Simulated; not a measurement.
# Timings for C4H10OS: r²SCAN, CCSD(T) and more

C4H10OS (SMILES COC(C)(C)S) has 16 atoms, and is taken here as neutral and with spin multiplicity 1. A run at the CCSD(T)/def2-SVP level (138 basis functions) needed 46 s, on 2 threads of an Arm Neoverse V2.

Neighbour distances include: C–S 1.88 Å, C–O 1.40 to 1.41 Å, C–C 1.52 to 1.53 Å, S–H 1.35 Å. Single points, computed with an electronic-structure code. Each run used 2 threads of an Arm Neoverse V2.

| Method | Basis | Energy (hartree) | Correlation energy (hartree) | Wall time | Notes |
| --- | --- | --- | --- | --- | --- |
| MP2 | def2-TZVPP (337 functions) | −630.89779 | −1.12413 | 17 s | 10 frozen orbitals |
| CCSD(T) | def2-SVP (138 functions) | −630.37386 | −0.99986 | 46 s | 10 frozen orbitals |

No ratio is drawn from the two times, since the runs differ in settings.

Another geometry was used too. Neighbour distances include: C–S 1.88 Å, C–O 1.39 to 1.41 Å, C–C 1.52 Å, S–H 1.33 Å. Single point, computed with an electronic-structure code. Settings: def2-SVP (138 functions); no search from other starts. r²SCAN-D4 took 3.6 s on 2 threads of an Arm Neoverse V2. Result: energy −631.38958 hartree, HOMO–LUMO gap 6.01 eV.

The CCSD(T)/def2-SVP run was launched with `dft run input.yaml --threads 2 --pin off --max-ram 5220MiB --events-out events.jsonl --progress --plain --runs-dir runs`.

Each time is the wall time of a single run on a shared host, where other jobs can slow it. The times of the program are those of a development build of December 2026. Unless noted, its times include a search for a lower state from other starts. Results belong to these settings; their convergence is not shown here.
